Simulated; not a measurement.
# Timings for Hf7TiO15: PBE, HSE06 and more

The system is a supercell of composition Hf7TiO15 with a charge of +2 per cell. A run at the HSE06 level (23 atoms, 1×1×1 shifted k mesh) finished in 20 s, on 8 threads of an Intel Xeon Platinum 8488C (Sapphire Rapids). Every run below took under a minute.

Cell: 23 atoms, edges of 7.192, 7.352 and 7.330 Å, angles of 58.7°, 60.8° and 60.5°, 11.91 Å³ per atom. Single points with forces, run with an electronic-structure code. Settings: no spin polarisation. Hardware for each run: 8 threads of an Intel Xeon Platinum 8488C (Sapphire Rapids).

| Method | Basis | k mesh | Gap (eV) | Largest force (eV/Å) | Wall time |
| --- | --- | --- | --- | --- | --- |
| PBE | PAW (an earlier set), 420 eV | 2×2×2 shifted | 2.97 | 0.487 | 4.1 s |
| r²SCAN | PAW (an earlier set), 500 eV | 1×1×1 shifted | 3.34 | 0.153 | 3.0 s |
| HSE06 | PAW (an earlier set), 420 eV | 1×1×1 shifted | 4.63 | 0.487 | 20 s |

No ratio to PBE is drawn for r²SCAN or HSE06, since the runs differ in settings.

The HSE06 run was launched with `dft run input.yaml --threads 8 --pin off --max-ram 18841MiB --backend cpu --events-out ev --progress --plain --runs-dir out`.

Times are wall-clock times, each measured once on a shared host, where other jobs can slow it. The times of the program are those of a development build of December 2026. Gaps lie between the cell's highest filled and lowest empty level on the k mesh. The 1×1×1 mesh is coarse, and a denser one would cost more. Results belong to these settings; their convergence is not shown here.
